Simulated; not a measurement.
The cost of calculations on CH4AlMg

CH4AlMg (SMILES [CH2][AlH][MgH]) has 7 atoms, and is taken here as neutral and with spin multiplicity 2. A run at the r²SCAN-D4/def2-SVP level (70 basis functions) finished in 5.7 s, on 1 thread of an Arm Neoverse V1.

Neighbour distances include: Mg–Al 2.57 Å, Al–C 1.91 Å, Al–H 1.70 Å, Mg–H 1.72 Å. Single points, run with an electronic-structure code. Settings: unrestricted. Each one ran with 1 thread of an Arm Neoverse V1.

Method     Basis                    Energy (hartree)  Wall time  Notes
r²SCAN-D4  def2-SVP (70 functions)  −482.62718        5.7 s      no search from other starts
HF         STO-3G (27 functions)    −475.66728        0.26 s

No ratio is drawn from the two times, since the runs differ in settings.

The r²SCAN-D4/def2-SVP run was launched with:
    dft run input.yaml --threads 1 --pin off --max-ram 2610MiB --events-out events.jsonl --progress --plain --runs-dir runs

Each time is the wall time of a single run on a host shared with other jobs, which makes it rough. The program was a development build of December 2026, and later builds may differ in speed. Unless noted, its times include a search for a lower state from other starts. The results hold for the settings shown, and need not be converged.
